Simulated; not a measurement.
# CH5AlO2: results and run times by method

CH5AlO2 has 9 atoms, and is taken here as neutral and with spin multiplicity 1. A run at the CCSD(T)/def2-TZVPP level (205 basis functions) needed 73 s, on 2 threads of an Arm Neoverse V2. Every run below took under five minutes.

Neighbour distances include: Al–O 1.70 to 1.97 Å, Al–C 1.93 Å, C–O 1.52 Å, Al–H 1.59 Å. Single points, computed with an electronic-structure code. Hardware for each run: 2 threads of an Arm Neoverse V2.

| Method | Basis | Energy (hartree) | Correlation energy (hartree) | HOMO–LUMO gap (eV) | Dipole (D) | Wall time | Notes |
| --- | --- | --- | --- | --- | --- | --- | --- |
| LDA | def2-TZVPP (205 functions) | −431.60439 | – | 5.18 | – | 1.3 s |  |
| revPBE-D4 | def2-TZVPP (205 functions) | −434.01992 | – | 5.25 | – | 2.2 s |  |
| B97M-V | def2-TZVPP (205 functions) | −434.02029 | – | 5.86 | – | 8.5 s |  |
| r²SCAN-D4 | def2-TZVPP (205 functions) | −433.99909 | – | 6.07 | 2.18 | 5.0 s | also forces |
| HSE06-D4 | def2-TZVPP (205 functions) | −433.78379 | – | 6.71 | – | 3.2 s |  |
| PBE0-D4 | def2-TZVPP (205 functions) | −433.79947 | – | 7.49 | – | 2.9 s |  |
| r²SCANh-D4 | def2-TZVPP (205 functions) | −433.98583 | – | 6.86 | – | 6.0 s |  |
| B2PLYP | def2-TZVPP (205 functions) | −433.87380 | – | – | – | 5.5 s | 8 frozen orbitals |
| MP2 | def2-QZVPP (391 functions) | −433.36821 | −0.79737 | – | – | 19 s | 8 frozen orbitals |
| RPA@PBE | def2-TZVPP (205 functions) | −433.69234 | −1.18558 | – | – | 7.0 s | 8 frozen orbitals |
| CCSD(T) | def2-TZVPP (205 functions) | −433.34638 | −0.79233 | – | – | 73 s | 8 frozen orbitals |

With matching settings and hardware, B2PLYP/def2-TZVPP took about 4.2 times as long as LDA/def2-TZVPP, RPA@PBE/def2-TZVPP about 5.4 times and CCSD(T)/def2-TZVPP about 55 times. No ratio to LDA/def2-TZVPP is drawn for r²SCAN-D4/def2-TZVPP or MP2/def2-QZVPP, since the runs differ in settings.

The CCSD(T)/def2-TZVPP run was launched with `dft run in.yaml --threads 2 --pin off --events-out ev --progress --plain --max-ram 4352MiB`.

Times are wall-clock times, each measured once on a shared host, where other jobs can slow it. The times of the program are those of a development build of December 2026. Unless noted, its times include a search for a lower state from other starts. Results belong to these settings; their convergence is not shown here.
